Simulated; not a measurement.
C2H2FNO: results and run times by method

C2H2FNO (SMILES N=C(F)C=O) has 7 atoms, and is taken here as neutral and with spin multiplicity 1. A run at the CCSD(T)/def2-TZVPP level (183 basis functions) needed 85 s, on 2 threads of an Arm Neoverse V1. Every run below took under five minutes.

Neighbour distances include: C–F 1.33 Å, C–O 1.19 Å, C–N 1.25 Å, C–C 1.50 Å. Single points, computed with an electronic-structure code. Each run used 2 threads of an Arm Neoverse V1.

Method      Basis                       Energy (hartree)  Correlation energy (hartree)  HOMO–LUMO gap (eV)  Dipole (D)  Wall time  Notes
BLYP-D4     def2-TZVPP (183 functions)  −307.29269        –                             3.11                –           1.8 s
revPBE-D4   def2-TZVPP (183 functions)  −307.25850        –                             3.08                –           1.9 s
B97M-V      def2-TZVPP (183 functions)  −307.26595        –                             3.84                –           8.5 s
r²SCAN-D4   def2-TZVPP (183 functions)  −307.18160        –                             3.52                1.91        4.4 s      also forces
HSE06-D4    def2-TZVPP (183 functions)  −306.99111        –                             5.01                –           2.8 s
PBE0-D4     def2-TZVPP (183 functions)  −307.00518        –                             5.81                –           2.5 s
r²SCANh-D4  def2-TZVPP (183 functions)  −307.16154        –                             4.56                –           4.5 s
PBE-QIDH    def2-TZVPP (183 functions)  −306.95295        –                             –                   –           5.0 s      5 frozen orbitals
MP2         def2-QZVPP (345 functions)  −306.81946        −1.05536                      –                   –           22 s       5 frozen orbitals
RPA@PBE     def2-TZVPP (183 functions)  −307.19069        −1.50015                      –                   –           5.5 s      5 frozen orbitals
CCSD(T)     def2-TZVPP (183 functions)  −306.78259        −1.03186                      –                   –           85 s       5 frozen orbitals

At the same numerical settings on the same kind of machine, PBE-QIDH/def2-TZVPP took about 2.9 times as long as BLYP-D4/def2-TZVPP, RPA@PBE/def2-TZVPP about 3.1 times and CCSD(T)/def2-TZVPP about 48 times. No ratio to BLYP-D4/def2-TZVPP is drawn for r²SCAN-D4/def2-TZVPP or MP2/def2-QZVPP, since the runs differ in settings.

Neighbour distances at the start include: C–F 1.32 Å, C–O 1.15 Å, C–N 1.26 Å, C–C 1.55 Å. Geometry optimisations, run with an electronic-structure code. Settings: def2-SVP (80 functions).

Method     Energy (hartree)  Dipole (D)  Wall time  Hardware
PBE-D4     −306.65013        1.82        11 s       2 threads, Arm Neoverse V1
r²SCAN-D4  −306.81316        1.89        12 s       2 threads, Intel Xeon Platinum 8488C (Sapphire Rapids)
PBE0       −306.64128        1.89        16 s       1 thread, Intel Xeon 6975P-C (Granite Rapids)

No ratio to PBE-D4 is drawn for r²SCAN-D4 or PBE0, since the runs differ in hardware and settings.

The CCSD(T)/def2-TZVPP run was launched with:
    dft run in.yaml --threads 2 --pin off --events-out ev --progress --plain --max-ram 4352MiB

Times are wall-clock times, each measured once on a host shared with other jobs, which makes it rough. The program was a development build of December 2026, and later builds may differ in speed. Unless noted, its times include a search for a lower state from other starts. The results hold for the settings shown, and need not be converged.
